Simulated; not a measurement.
How long does CCSD(T) take for C4H2ClF3?

C4H2ClF3 (SMILES C#CC(Cl)C(F)(F)F) has 10 atoms, and is taken here as neutral and with spin multiplicity 1. A run at the CCSD(T)/def2-SVP level (126 basis functions) took 28 s, on 2 threads of an Intel Xeon Platinum 8488C (Sapphire Rapids). Every run below took under a minute.

Neighbour distances: C–Cl 1.79 Å, C–F 1.32 to 1.33 Å, C–C 1.21 to 1.53 Å, C–H 1.07 to 1.10 Å. Single points, run with an electronic-structure code. Each one ran with 2 threads of an Intel Xeon Platinum 8488C (Sapphire Rapids).

Method   Basis                       Energy (hartree)  Correlation energy (hartree)  Wall time  Notes
MP2      def2-TZVPP (287 functions)  −912.14021        −1.54873                      9.6 s      12 frozen orbitals
CCSD(T)  def2-SVP (126 functions)    −911.15221        −1.26695                      28 s       12 frozen orbitals

No cost ratio is given, since the runs differ in settings.

Another geometry was used too. Neighbour distances: C–Cl 1.80 Å, C–F 1.33 to 1.34 Å, C–C 1.20 to 1.53 Å, C–H 1.05 to 1.09 Å. Single point, computed with an electronic-structure code. Settings: def2-SVP (126 functions); no search from other starts. r²SCAN-D4 took 3.6 s on 2 threads of an Intel Xeon Platinum 8488C (Sapphire Rapids). Result: energy −912.55532 hartree.

The CCSD(T)/def2-SVP run was launched with:
    dft run input.yaml --threads 2 --pin off --max-ram 4350MiB --events-out events.jsonl --progress --plain --runs-dir runs

Times are wall-clock times, each measured once on a host shared with other jobs, which makes it rough. The times of the program are those of a development build of December 2026. Unless noted, its times include a search for a lower state from other starts. The results hold for the settings shown, and need not be converged.
